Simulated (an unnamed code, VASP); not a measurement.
# What PBE and HSE06 cost for CsLi2Br3

The system is a crystal of composition CsLi2Br3. A run at the HSE06 level (6 atoms, 4×4×4 k mesh) needed 1.8 min in the unnamed code, on 4 threads of an Arm Neoverse V2.

Cell: 6 atoms, space group Immm, edges of 7.581 Å, angles of 144.1°, 136.2° and 57.8°, 29.20 Å³ per atom. Single points with forces, stress and bands on a path, run with the unnamed code. Settings: no spin polarisation. Each run used 4 threads of an Arm Neoverse V2.

| Method | Basis | k mesh | Gap (eV) | Pressure (GPa) | Largest force (eV/Å) | Wall time | Notes |
| --- | --- | --- | --- | --- | --- | --- | --- |
| PBE | PAW, 420 eV | 8×8×8 | 4.36 | 0.5 | 0.006 | 7.5 s |  |
| r²SCAN | PAW, 500 eV | 8×8×8 | 5.07 | 0.0 | 0.004 | 16 s | also fields on a grid |
| HF | PAW, 420 eV | 4×4×4 | 12.04 | 2.4 | 0.048 | 1.9 min | also fields on a grid |
| HSE06 | PAW, 420 eV | 4×4×4 | 5.51 | 0.2 | 0.012 | 1.8 min |  |
| PBE0 | PAW, 420 eV | 4×4×4 | 6.20 | 0.1 | 0.011 | 1.7 min |  |

No ratio to PBE is drawn for r²SCAN, HSE06 or PBE0, since the runs differ in settings.

The cell is the same as above. Single points with forces and stress, run with VASP 6.6.1. Settings: no spin polarisation.

| Method | Basis | k mesh | Gap (eV) | Pressure (GPa) | Largest force (eV/Å) | Hardware | Notes |
| --- | --- | --- | --- | --- | --- | --- | --- |
| PBEsol | PAW (Br, Cs_sv, Li_sv), 750 eV | 6×6×6 | 4.23 | −0.8 | 0.063 | 1 MPI rank, AMD EPYC (Zen 3) | also fields on a grid |
| r²SCAN | PAW (Br, Cs_sv, Li_sv), 830 eV | 6×6×6 | 5.09 | −0.1 | 0.015 | 1 MPI rank, Intel Xeon |  |
| HSE06 | PAW (Br, Cs_sv, Li_sv), 520 eV | 4×4×4 | 5.50 | – | 0.013 | 4 MPI ranks, Intel Xeon 6975P-C (Granite Rapids) | PRECFOCK = Fast |

Starting cell: 6 atoms, space group Immm, edges of 7.670 Å, angles of 144.3°, 136.3° and 57.7°, 30.06 Å³ per atom. Relaxations of cell and atoms, computed with the unnamed code. Settings: a 6×6×6 k mesh; no spin polarisation. Each one ran with 4 threads of an Arm Neoverse V2.

| Method | Basis | Relaxed volume (Å³/atom) | Gap (eV) | Wall time |
| --- | --- | --- | --- | --- |
| LDA | PAW, 420 eV | 26.29 | 4.33 | 10 s |
| r²SCAN | PAW, 500 eV | 29.20 | 5.07 | 25 s |

No cost ratio is given, since the runs differ in settings.

The HSE06 (unnamed code) run was launched with `dft run input.yaml --threads 4 --pin off --max-ram 5529MiB --backend cpu --events-out ev --progress --plain --runs-dir out`.

Each time is the wall time of a single run on a host shared with other jobs, which makes it rough. The unnamed code was a development build of December 2026, and later builds may differ in speed. Gaps are read on the k mesh, which can miss the band edges. Results belong to these settings; their convergence is not shown here.
